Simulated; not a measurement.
# How long does HSE06 take for HfB23O36?

The system is a supercell of composition HfB23O36 with a charge of −1 per cell. A run at the HSE06 level (60 atoms, 1×1×1 shifted k mesh) took 90 s, on 8 threads of an Arm Neoverse V2, building on an earlier run. Every run below took under five minutes.

Cell: 60 atoms, edges of 11.257, 11.257 and 9.429 Å, angles of 131.3°, 131.3° and 84°, 9.13 Å³ per atom. Single points with forces, run with an electronic-structure code. Settings: no spin polarisation. Each one ran with 8 threads of an Arm Neoverse V2.

| Method | Basis | k mesh | Gap (eV) | Largest force (eV/Å) | Wall time | Notes |
| --- | --- | --- | --- | --- | --- | --- |
| PBEsol | PAW (an earlier set), 420 eV | 2×2×2 shifted | 1.88 | 0.165 | 22 s | started from an earlier run; also populations and analysis of states |
| r²SCAN | PAW (an earlier set), 500 eV | 1×1×1 shifted | 2.45 | 0.497 | 14 s |  |
| HSE06 | PAW (an earlier set), 420 eV | 1×1×1 shifted | 3.37 | 0.630 | 90 s | started from an earlier run; also populations and analysis of states |

No ratio to PBEsol is drawn for r²SCAN or HSE06, since the runs differ in settings.

The HSE06 run was launched with `dft run input.yaml --threads 8 --pin off --max-ram 19783MiB --backend cpu --events-out ev --progress --plain --runs-dir out`.

Times are wall-clock times, each measured once on a host shared with other jobs, which makes it rough. The program was a development build of December 2026, and later builds may differ in speed. Gaps lie between the cell's highest filled and lowest empty level on the k mesh. The 1×1×1 and 2×2×2 meshes are coarse, and a denser one would cost more. The results hold for the settings shown, and need not be converged.
